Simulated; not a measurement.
# CHFSiZn at 3 levels of theory: results, times and hardware

CHFSiZn (SMILES [F][Zn-]1[CH]=[Si]1) has 5 atoms, and is taken here with a charge of −1 and with spin multiplicity 2. A run at the CCSD(T)/def2-SVPD level (109 basis functions) took 36 s, on 2 threads of an Intel Xeon 6975P-C (Granite Rapids). Every run below took under a minute.

Neighbour distances include: Zn–Si 2.74 Å, Zn–F 1.81 Å, Zn–C 1.89 Å, Si–C 1.76 Å. Single points, computed with an electronic-structure code. Settings: unrestricted. Hardware for each run: 2 threads of an Intel Xeon 6975P-C (Granite Rapids).
- PBE0 (def2-TZVPD, 180 functions; also forces): 7.5 s; energy −2206.99883 hartree
- MP2 (def2-TZVPPD, 209 functions; 12 frozen orbitals): 15 s; energy −2206.03276 hartree, correlation energy −1.36562 hartree
- CCSD(T) (def2-SVPD, 109 functions; 12 frozen orbitals): 36 s; energy −2205.01331 hartree, correlation energy −0.84327 hartree

No ratio to PBE0/def2-TZVPD is drawn for MP2/def2-TZVPPD or CCSD(T)/def2-SVPD, since the runs differ in settings. The highest filled level lies above zero in at least one run, where the extra charge is then held only by the finite basis. ⟨S²⟩ of the unrestricted determinant reaches 0.91, against 0.75 for a pure spin state.

The CCSD(T)/def2-SVPD run was launched with `dft run input.yaml --threads 2 --pin off --max-ram 4350MiB --events-out events.jsonl --progress --plain --runs-dir runs`.

Times are wall-clock times, each measured once on a host shared with other jobs, which makes it rough. The times of the program are those of a development build of December 2026. Unless noted, its times include a search for a lower state from other starts. Results belong to these settings; their convergence is not shown here.
